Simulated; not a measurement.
# C14H14Ru: results and run times by method

C14H14Ru has 29 atoms, and is taken here as neutral and with spin multiplicity 3, which need not be its ground state. A run at the MP2/def2-SVP level (297 basis functions) took 43 s, on 4 threads of an Arm Neoverse V2, building on an earlier run. Every run below took under a minute.

Neighbour distances: Ru–C 2.19 to 2.48 Å, C–C 1.35 to 1.44 Å, C–H 1.09 to 1.10 Å. Single points, run with an electronic-structure code. Settings: unrestricted; no search from other starts. Hardware for each run: 4 threads of an Arm Neoverse V2.

| Method | Basis | Energy (hartree) | Correlation energy (hartree) | Wall time | Notes |
| --- | --- | --- | --- | --- | --- |
| PBE-D4 | def2-SVP (297 functions) | −635.72444 | – | 17 s | core potential; started from an earlier run |
| r²SCAN-D4 | def2-SVP (297 functions) | −636.09757 | – | 41 s | core potential; started from an earlier run |
| HF | STO-3G (111 functions) | −4929.49931 | – | 6.0 s |  |
| PBE0-D4 | def2-SVP (297 functions) | −635.74004 | – | 36 s | core potential; started from an earlier run |
| MP2 | def2-SVP (297 functions) | −634.17204 | −2.24085 | 43 s | 14 frozen orbitals; core potential; started from an earlier run |

No ratio to PBE-D4/def2-SVP is drawn for r²SCAN-D4/def2-SVP, PBE0-D4/def2-SVP or MP2/def2-SVP, because of a start from an earlier run. ⟨S²⟩ of the unrestricted determinant reaches 3.20, against 2.00 for a pure spin state.

The MP2/def2-SVP run was launched with `dft run in.yaml --threads 4 --pin off --events-out ev --progress --plain --max-ram 6963MiB`.

Each time is the wall time of a single run on a host shared with other jobs, which makes it rough. The times of the program are those of a development build of December 2026. Results belong to these settings; their convergence is not shown here.
